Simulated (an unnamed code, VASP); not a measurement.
# CuS2F at 2 levels of theory: results, times and hardware

The system is a crystal of composition CuS2F. A run at the r²SCAN level (8 atoms, 5×4×3 k mesh) needed 11 min in VASP, with 1 MPI rank on an Intel Xeon.

Cell: 8 atoms, space group R3m, edges of 3.496, 6.576 and 7.448 Å, angles of 50.7°, 90° and 90°, 16.56 Å³ per atom. Single point with forces, stress and fields on a grid, computed with VASP 6.6.1. Settings: plane waves to 660 eV with PAW (Cu, F, S); a 5×4×3 k mesh; no spin polarisation. r²SCAN took 11 min with 1 MPI rank on an Intel Xeon. Result: no gap, pressure −2.3 GPa, largest force 2.917 eV/Å.

The forces show that the atoms are well away from equilibrium. The time of r²SCAN includes a first step with PBE, which took 4.5 min.

Another cell: 4 atoms, space group R3m, edges of 3.432, 3.432 and 6.455 Å, angles of 105.4°, 90° and 120°, 15.66 Å³ per atom. Single point with forces, stress, bands on a path, DOS, Bader charges, populations and fields on a grid, computed with the unnamed code. Settings: plane waves to 420 eV with fully relativistic PAW; a 6×6×6 k mesh; noncollinear spin; started from an earlier run. PBE+SOC result: no gap, pressure 4.3 GPa, largest force 2.854 eV/Å.

The forces show that the atoms are well away from equilibrium.

Each step of the r²SCAN run was launched with `mpirun -np 1 vasp_std > vasp.out`.

Times are wall-clock times, each measured once on a shared host, where other jobs can slow it. The unnamed code was a development build of December 2026. Some runs may not have reached the lowest state. The results hold for the settings shown, and need not be converged.
